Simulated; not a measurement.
# Timings for GeSiP: PBE, CCSDT(Q) and more

GeSiP has 3 atoms, and is taken here with a charge of +1 and with spin multiplicity 3, which need not be its ground state. A run at the CCSDT(Q)/cc-pVTZ level (111 basis functions) took 63 s, on one NVIDIA H100 GPU and 2 threads of an AMD EPYC 7R13 (Zen 3). Every run below took under five minutes.

Neighbour distances: Ge–P 2.45 Å, Ge–Si 2.25 Å, Si–P 2.25 Å. Single points, run with an electronic-structure code. Settings: cc-pVTZ (111 functions); unrestricted.

| Method | Energy (hartree) | Correlation energy (hartree) | Wall time | Hardware | Notes |
| --- | --- | --- | --- | --- | --- |
| LDA | −2701.99988 | – | 6.5 s | 1 × NVIDIA H100 + 2 threads, AMD EPYC 7R13 (Zen 3) |  |
| PBE | −2706.95317 | – | 6.5 s | 1 × NVIDIA H100 + 2 threads, AMD EPYC 7R13 (Zen 3) |  |
| r²SCAN | −2707.49673 | – | 20 s | 1 × NVIDIA H100 + 2 threads, AMD EPYC 7R13 (Zen 3) |  |
| HF | −2704.77751 | – | 18 s | 1 thread, AMD EPYC 7R13 (Zen 3) |  |
| B3LYP | −2707.63795 | – | 12 s | 1 × NVIDIA H100 + 2 threads, AMD EPYC 7R13 (Zen 3) |  |
| PBE0 | −2707.04791 | – | 10 s | 1 × NVIDIA H100 + 2 threads, AMD EPYC 7R13 (Zen 3) |  |
| ωB97M-V | −2707.40755 | – | 8.0 s | 1 × NVIDIA H100 + 2 threads, AMD EPYC 7R13 (Zen 3) |  |
| B2PLYP | −2706.90972 | – | 7.0 s | 1 × NVIDIA H100 + 2 threads, AMD EPYC 7R13 (Zen 3) | 24 frozen orbitals |
| RPA@PBE | −2705.26744 | −0.53612 | 9.0 s | 1 × NVIDIA H100 + 2 threads, AMD EPYC 7R13 (Zen 3) | 24 frozen orbitals |
| CCSD(T) | −2705.12070 | −0.34492 | 33 s | 1 × NVIDIA H100 + 2 threads, AMD EPYC 7R13 (Zen 3) | 24 frozen orbitals |
| CCSDT(Q) | −2705.12583 | −0.35005 | 63 s | 1 × NVIDIA H100 + 2 threads, AMD EPYC 7R13 (Zen 3) | 24 frozen orbitals |

No ratio to PBE is drawn for the higher levels, because of searches for a lower state. Some correlated runs don't start from the lowest Hartree–Fock determinant. ⟨S²⟩ of the unrestricted determinant reaches 2.38, against 2.00 for a pure spin state. CCSDT(Q) lies 5.13 millihartree below CCSD(T). The T1 diagnostic reaches 0.077, so coupled cluster is less dependable here than usual.

The CCSDT(Q) run was launched with `dft run in.yaml --threads 2 --pin off --events-out ev --progress --plain --max-ram 24576MiB --backend cuda --devices 0, --max-vram 18GiB`.

Times are wall-clock times, each measured once on a shared host, where other jobs can slow it. Other jobs may have used the GPU too. The times of the program are those of a development build of December 2026. Unless noted, its times include a search for a lower state from other starts. The results hold for the settings shown, and need not be converged.
